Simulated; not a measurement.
The cost of calculations on C5H10Si

C5H10Si (SMILES CC=CC=C[SiH3]) has 16 atoms, and is taken here as neutral and with spin multiplicity 1. A run at the CCSD(T)/def2-SVP level (138 basis functions) finished in 11 s, on 2 threads of an Intel Xeon 6975P-C (Granite Rapids).

Neighbour distances: Si–C 1.86 Å, C–C 1.35 to 1.50 Å, Si–H 1.49 to 1.50 Å, C–H 1.10 Å. Single points, computed with an electronic-structure code. Hardware for each run: 2 threads of an Intel Xeon 6975P-C (Granite Rapids).

Method   Basis                       Energy (hartree)  Correlation energy (hartree)  Wall time  Notes
MP2      def2-TZVPP (337 functions)  −485.08995        −0.94679                      8.4 s      10 frozen orbitals
CCSD(T)  def2-SVP (138 functions)    −484.71108        −0.88289                      11 s       10 frozen orbitals

No ratio is drawn from the two times, since the runs differ in settings.

Another geometry was used too. Neighbour distances: Si–C 1.87 Å, C–C 1.33 to 1.49 Å, Si–H 1.46 to 1.47 Å, C–H 1.08 to 1.09 Å. Single point, run with an electronic-structure code. Settings: def2-SVP (138 functions); no search from other starts. r²SCAN-D4 took 1.3 s on 2 threads of an Intel Xeon 6975P-C (Granite Rapids). Result: energy −485.61445 hartree, HOMO–LUMO gap 4.10 eV.

The CCSD(T)/def2-SVP run was launched with:
    dft run input.yaml --threads 2 --pin off --max-ram 5220MiB --events-out events.jsonl --progress --plain --runs-dir runs

Each time is the wall time of a single run on a host shared with other jobs, which makes it rough. The times of the program are those of a development build of December 2026. Unless noted, its times include a search for a lower state from other starts. The results hold for the settings shown, and need not be converged.
